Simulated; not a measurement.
# InSnSiNH4 at 2 levels of theory: results, times and hardware

InSnSiNH4 has 8 atoms, and is taken here as neutral and with spin multiplicity 1. A run at the r²SCAN-D4/def2-SVP level (104 basis functions) took 2.6 s, on 2 threads of an Arm Neoverse V1.

Neighbour distances include: In–Si 2.83 Å, Sn–N 2.31 Å, In–N 2.44 Å, Si–N 1.73 Å. Single points, computed with an electronic-structure code. Hardware for each run: 2 threads of an Arm Neoverse V1.
- r²SCAN-D4 (def2-SVP, 104 functions; no search from other starts; core potential): 2.6 s; energy −751.03501 hartree
- HF (STO-3G, 72 functions): 1.3 s; energy −11987.74025 hartree

No cost ratio is given, since the runs differ in settings.

The r²SCAN-D4/def2-SVP run was launched with `dft run input.yaml --threads 2 --pin off --max-ram 4350MiB --events-out events.jsonl --progress --plain --runs-dir runs`.

Times are wall-clock times, each measured once on a shared host, where other jobs can slow it. The times of the program are those of a development build of December 2026. Unless noted, its times include a search for a lower state from other starts. The results hold for the settings shown, and need not be converged.
